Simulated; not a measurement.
# How long does MP2 take for C7H6O5SW?

C7H6O5SW has 20 atoms, and is taken here as neutral and with spin multiplicity 3, which need not be its ground state. A run at the MP2/def2-SVP level (248 basis functions) took 26 s, on 4 threads of an Arm Neoverse V2, building on an earlier run. Every run below took under a minute.

Neighbour distances: W–C 2.03 to 2.06 Å, C–S 1.82 Å, C–O 1.16 to 1.17 Å, C–H 1.11 Å. No bond of normal length joins C5O5W and C2H6S, which come within 2.54 Å. Single points, run with an electronic-structure code. Settings: def2-SVP (248 functions); unrestricted; no search from other starts; core potential; started from an earlier run. Each run used 4 threads of an Arm Neoverse V2.
- PBE-D4: 14 s; energy −1110.41529 hartree
- revPBE-D4: 14 s; energy −1111.12643 hartree
- r²SCAN-D4: 29 s; energy −1110.89459 hartree
- PBE0-D4: 12 s; energy −1110.35421 hartree
- r²SCANh-D4: 32 s; energy −1110.81454 hartree
- MP2 (17 frozen orbitals): 26 s; energy −1108.51717 hartree, correlation energy −2.34017 hartree

No ratio to PBE-D4 is drawn for the higher levels, because of a start from an earlier run.

The MP2 run was launched with `dft run in.yaml --threads 4 --pin off --events-out ev --progress --plain --max-ram 6963MiB`.

Each time is the wall time of a single run on a shared host, where other jobs can slow it. The program was a development build of December 2026, and later builds may differ in speed. The results hold for the settings shown, and need not be converged.
